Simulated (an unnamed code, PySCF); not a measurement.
# How long does PBE0 take for C5H6NOP?

C5H6NOP (SMILES COc1ccncp1) has 14 atoms, and is taken here as neutral and with spin multiplicity 1. An NMR calculation at the PBE0/pcSseg-1 level (173 basis functions) needed 23 s in PySCF, on 1 thread of an Arm Neoverse V1.

Neighbour distances include: C–P 1.74 to 1.76 Å, C–O 1.35 to 1.41 Å, C–N 1.31 to 1.32 Å, C–C 1.38 to 1.39 Å. Single points, run with the unnamed code. Each run used 4 threads of an Arm Neoverse V1.

| Method | Basis | Energy (hartree) | Notes |
| --- | --- | --- | --- |
| r²SCAN-D4 | def2-SVP (146 functions) | −664.88360 | no search from other starts |
| HF | STO-3G (50 functions) | −654.96800 |  |

Another geometry was used too. Neighbour distances include: C–P 1.75 to 1.76 Å, C–O 1.35 to 1.41 Å, C–N 1.31 to 1.32 Å, C–C 1.38 to 1.39 Å. NMR calculation with field gradients, computed with PySCF 2.14.0 (with in-house routines). Settings: pcSseg-1 (173 functions); density fitting. PBE0 took 23 s on 1 thread of an Arm Neoverse V1. Result: mean C shielding 40.7 ppm, mean H shielding 25.16 ppm, HOMO–LUMO gap 5.48 eV.

The r²SCAN-D4/def2-SVP run was launched with `dft run input.yaml --threads 4 --pin off --max-ram 7830MiB --events-out events.jsonl --progress --plain --runs-dir runs`.

Times are wall-clock times, each measured once on a shared host, where other jobs can slow it. The unnamed code was a development build of December 2026. Results belong to these settings; their convergence is not shown here.
